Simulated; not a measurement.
The cost of calculations on C2H4FNaSi

C2H4FNaSi (SMILES C=C[SiH](F)[Na]) has 9 atoms, and is taken here as neutral and with spin multiplicity 1. A run at the r²SCAN-D4/def2-SVP level (95 basis functions) finished in 2.3 s, on 2 threads of an Intel Xeon at 2.7 GHz.

Neighbour distances include: Na–Si 2.73 Å, Si–F 1.66 Å, Si–C 1.89 Å, C–C 1.32 Å. Single points, computed with an electronic-structure code. Each one ran with 2 threads of an Intel Xeon at 2.7 GHz.

Method     Basis                    Energy (hartree)  Wall time  Notes
r²SCAN-D4  def2-SVP (95 functions)  −629.82366        2.3 s      no search from other starts
HF         STO-3G (37 functions)    −620.57197        0.26 s

No cost ratio is given, since the runs differ in settings.

The r²SCAN-D4/def2-SVP run was launched with:
    dft run input.yaml --threads 2 --pin off --max-ram 4350MiB --events-out events.jsonl --progress --plain --runs-dir runs

Times are wall-clock times, each measured once on a host shared with other jobs, which makes it rough. The times of the program are those of a development build of December 2026. Unless noted, its times include a search for a lower state from other starts. The results hold for the settings shown, and need not be converged.
